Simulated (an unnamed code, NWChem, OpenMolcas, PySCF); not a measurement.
# The cost of calculations on C6H6O

C6H6O (SMILES C=Cc1ccco1) has 13 atoms, and is taken here as neutral and with spin multiplicity 1. A run at the CCSD(T)/6-31G* level (110 basis functions) needed 7.7 min in NWChem, on 1 thread of an Intel Xeon Platinum 8488C (Sapphire Rapids).

Neighbour distances: C–O 1.35 to 1.36 Å, C–C 1.33 to 1.44 Å, C–H 1.08 to 1.09 Å. Single points, computed with NWChem 7.3.0. Settings: 6-31G* (110 functions).

| Method | Energy (hartree) | Correlation energy (hartree) | HOMO–LUMO gap (eV) | Dipole (D) | Wall time | Hardware | Notes |
| --- | --- | --- | --- | --- | --- | --- | --- |
| PBE | −307.03870 | – | 3.58 | 0.75 | 47 s | 1 thread, Intel Xeon Platinum 8488C (Sapphire Rapids) | also forces |
| M06-L | −307.37978 | – | – | 0.80 | 31 s | 1 thread, AMD EPYC 9R45 (Zen 5) | also forces |
| r²SCAN | −307.24249 | – | – | – | 53 s | 1 thread, Intel Xeon Platinum 8488C (Sapphire Rapids) | also forces |
| HF | −305.51268 | – | 10.99 | 0.77 | 58 s | 1 thread, Intel Xeon Platinum 8259CL (Cascade Lake) | also forces |
| B3LYP | −307.42103 | – | 5.02 | 0.77 | 22 s | 1 thread, AMD EPYC 9R45 (Zen 5) | also forces |
| M06-2X | −307.28810 | – | 7.34 | 0.70 | 23 s | 1 thread, AMD EPYC 9R45 (Zen 5) | also forces |
| PBE0 | −307.06421 | – | 5.41 | 0.75 | 22 s | 1 thread, AMD EPYC 9R45 (Zen 5) | also forces |
| B2PLYP | −307.08637 | – | – | – | 27 s | 1 thread, Intel Xeon Platinum 8581C (Emerald Rapids) | 7 frozen orbitals |
| MP2 | −306.43829 | −0.92561 | – | – | 2.3 min | 1 thread, Intel Xeon Platinum 8259CL (Cascade Lake) | 7 frozen orbitals; also forces |
| CCSD(T) | −306.51877 | −1.00610 | – | – | 7.7 min | 1 thread, Intel Xeon Platinum 8488C (Sapphire Rapids) | 7 frozen orbitals |

At the same numerical settings on the same kind of machine, r²SCAN took about 1.1 times as long as PBE. No ratio to PBE is drawn for the other higher levels, since the runs differ in hardware or settings. MP2 gives 92 % of the correlation energy of CCSD(T).

The geometry is the same as above. Single points, run with the unnamed code.

| Method | Basis | Energy (hartree) | Correlation energy (hartree) | HOMO–LUMO gap (eV) | Dipole (D) | Hardware | Notes |
| --- | --- | --- | --- | --- | --- | --- | --- |
| r²SCAN | cc-pVDZ-DK (128 functions) | −307.41915 | – | 3.81 | 0.73 | 1 thread, Arm Neoverse N1 | scalar-relativistic; also forces |
| HF | STO-3G (41 functions) | −301.69682 | – | 12.61 | – | 1 thread, Arm Neoverse V1 |  |
| B3LYP | 6-31G* (117 functions) | −307.42681 | – | 5.02 | – | 1 thread, Arm Neoverse V1 |  |
| MP2 | STO-3G (41 functions) | −302.09254 | −0.39574 | – | – | 1 thread, Arm Neoverse V1 | 7 frozen orbitals |
| CCSD(T) | STO-3G (41 functions) | −302.18184 | −0.48504 | – | – | 1 thread, Arm Neoverse V1 | 7 frozen orbitals |
| CCSDT | STO-3G (41 functions) | −302.18297 | −0.48615 | – | – | 1 thread, Arm Neoverse V1 | 7 frozen orbitals |

No ratio to r²SCAN/cc-pVDZ-DK is drawn for the higher levels, since the runs differ in hardware and settings. MP2/STO-3G gives 82 % of the correlation energy of CCSD(T)/STO-3G.

The geometry is the same as above. Single points, computed with PySCF 2.14.0.

| Method | Basis | Energy (hartree) | Correlation energy (hartree) | HOMO–LUMO gap (eV) | Dipole (D) | Hardware | Notes |
| --- | --- | --- | --- | --- | --- | --- | --- |
| PBE | 6-31G* (110 functions) | −307.03870 | – | 3.58 | 0.75 | 1 thread, Intel Xeon at 2.7 GHz |  |
| r²SCAN | 6-31G* (110 functions) | −307.24258 | – | 3.83 | 0.79 | 1 thread, Intel Xeon at 2.7 GHz |  |
| B3LYP | 6-31G* (110 functions) | −307.42103 | – | 5.02 | 0.77 | 1 thread, Intel Xeon at 2.7 GHz |  |
| B2PLYP | 6-31G* (110 functions) | −307.08637 | – | – | – | 1 thread, Intel Xeon at 2.7 GHz | 7 frozen orbitals |
| MP2 | pcseg-1 (128 functions) | −306.39883 | −0.96950 | – | – | 1 thread, Intel Xeon at 2.5 GHz (Skylake/Cascade Lake) | 7 frozen orbitals; also forces |
| CCSD(T) | 6-31G* (110 functions) | −306.51877 | −1.00610 | – | – | 1 thread, Intel Xeon at 2.7 GHz | 7 frozen orbitals |

The geometry is the same as above. Single points, computed with OpenMolcas 26.06. Settings: 6-31G* (110 functions). Each one ran with 1 thread of an Arm Neoverse V2.

| Method | Energy (hartree) | Correlation energy (hartree) | HOMO–LUMO gap (eV) | Dipole (D) | Notes |
| --- | --- | --- | --- | --- | --- |
| PBE | −307.03870 | – | 3.58 | 0.75 | also forces |
| r²SCAN | −307.24256 | – | 3.83 | 0.79 | also forces |
| HF | −305.51268 | – | 10.99 | 0.77 | also forces |
| PBE0 | −307.06422 | – | 5.41 | 0.75 | also forces |
| B2PLYP | −307.08637 | – | – | – | 7 frozen orbitals |
| MP2 | −306.43829 | −0.92561 | – | – | 7 frozen orbitals |

On like hardware and at like settings, PBE0 took about as long as PBE. No ratio to PBE is drawn for r²SCAN, B2PLYP or MP2, because of different settings or possibly different loads on the hosts.

The CCSD(T)/6-31G* (NWChem) run was launched with `nwchem c6h6o.nw > c6h6o.out`.

Each time is the wall time of a single run on a shared host, where other jobs can slow it. The unnamed code was a development build of December 2026. The results hold for the settings shown, and need not be converged.
